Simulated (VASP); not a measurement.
# Timings for Li: PBE, r²SCAN and more

The system is a crystal of composition Li. A relaxation of cell and atoms at the r²SCAN level (4 atoms, 6×6×2 k mesh) took 46 min in VASP, with 1 MPI rank on an Intel Xeon.

Starting cell: 4 atoms, space group Cmce, edges of 3.457, 3.457 and 7.775 Å, angles of 90°, 90° and 66.9°, 21.37 Å³ per atom. Relaxations of cell and atoms, computed with VASP 6.6.1. Settings: a 6×6×2 k mesh; no spin polarisation.
- PBE (plane waves to 600 eV with PAW (Li_sv)): 6.6 min with 1 MPI rank on an Intel Xeon Platinum 8488C (Sapphire Rapids); relaxed volume 19.87 Å³/atom, no gap
- PBEsol (plane waves to 600 eV with PAW (Li_sv)): 12 min with 1 MPI rank on an Intel Xeon Platinum 8259CL (Cascade Lake); relaxed volume 19.79 Å³/atom, no gap
- r²SCAN (plane waves to 830 eV with PAW (Li_sv)): 46 min with 1 MPI rank on an Intel Xeon; relaxed volume 20.24 Å³/atom, no gap

No ratio to PBE is drawn for r²SCAN, since the runs differ in hardware and settings. The time of r²SCAN includes a first relaxation with PBE, which took 4.4 min.

Each step of the r²SCAN run was launched with `mpirun -np 1 vasp_std > vasp.out`.

Times are wall-clock times, each measured once on a host shared with other jobs, which makes it rough. Results belong to these settings; their convergence is not shown here.
